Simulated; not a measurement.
# Si2H4SClF: results and run times by method

Si2H4SClF (SMILES F[SiH2]S[SiH2]Cl) has 9 atoms, and is taken here as neutral and with spin multiplicity 1. A run at the CCSD(T)/def2-TZVPP level (255 basis functions) needed 2.9 s, on one NVIDIA H100 GPU and 2 threads of an AMD EPYC 7R13 (Zen 3). Every run below took under a minute.

Neighbour distances: Si–Cl 2.05 Å, Si–S 2.12 to 2.13 Å, Si–F 1.60 Å, Si–H 1.48 Å. Single points, run with an electronic-structure code.

| Method | Basis | Energy (hartree) | Correlation energy (hartree) | HOMO–LUMO gap (eV) | Dipole (D) | Wall time | Hardware | Notes |
| --- | --- | --- | --- | --- | --- | --- | --- | --- |
| PBE-D4 | def2-TZVPP (255 functions) | −1539.13570 | – | 5.70 | 0.12 | 6.0 s | 2 threads, AMD EPYC 7R13 (Zen 3) | also forces |
| r²SCAN-D4 | def2-TZVPP (255 functions) | −1539.74173 | – | 6.33 | 0.11 | 8.6 s | 2 threads, AMD EPYC 7R13 (Zen 3) | also forces |
| B3LYP-D4 | def2-TZVPP (255 functions) | −1539.97822 | – | 7.34 | 0.14 | 11 s | 2 threads, AMD EPYC 7R13 (Zen 3) | also forces |
| PBE0-D4 | def2-TZVPP (255 functions) | −1539.26559 | – | 7.79 | – | 7.0 s | 2 threads, AMD EPYC 7R13 (Zen 3) |  |
| ωB97M-V | def2-TZVPP (255 functions) | −1539.77563 | – | 11.77 | 0.12 | 21 s | 2 threads, AMD EPYC 7R13 (Zen 3) | also forces |
| B2PLYP | def2-TZVPP (255 functions) | −1539.33762 | – | – | – | 12 s | 2 threads, AMD EPYC 7R13 (Zen 3) | 21 frozen orbitals |
| MP2 | def2-QZVPP (457 functions) | −1537.91983 | −0.93585 | – | – | 3.7 s | 1 × NVIDIA H100 + 2 threads, AMD EPYC 7R13 (Zen 3) | 21 frozen orbitals |
| CCSD(T) | def2-TZVPP (255 functions) | −1537.88486 | −0.94811 | – | – | 2.9 s | 1 × NVIDIA H100 + 2 threads, AMD EPYC 7R13 (Zen 3) | 21 frozen orbitals |

No ratio to PBE-D4/def2-TZVPP is drawn for the higher levels, because of different hardware or settings or possibly different loads on the hosts.

Neighbour distances at the start: Si–Cl 2.01 Å, Si–S 2.14 to 2.15 Å, Si–F 1.61 Å, Si–H 1.44 to 1.45 Å. Geometry optimisation, computed with an electronic-structure code. Settings: def2-TZVP (203 functions). PBE0-D4 took 36 s on one NVIDIA H100 GPU and 2 threads of an AMD EPYC 7R13 (Zen 3). Result: energy −1539.26477 hartree, dipole 0.13 D.

The CCSD(T)/def2-TZVPP run was launched with `dft run in.yaml --threads 2 --pin off --events-out ev --progress --plain --max-ram 22528MiB --backend cuda --devices 0, --max-vram 18GiB`.

Each time is the wall time of a single run on a host shared with other jobs, which makes it rough. Other jobs may have used the GPU too. The program was a development build of December 2026, and later builds may differ in speed. Unless noted, its times include a search for a lower state from other starts. The results hold for the settings shown, and need not be converged.
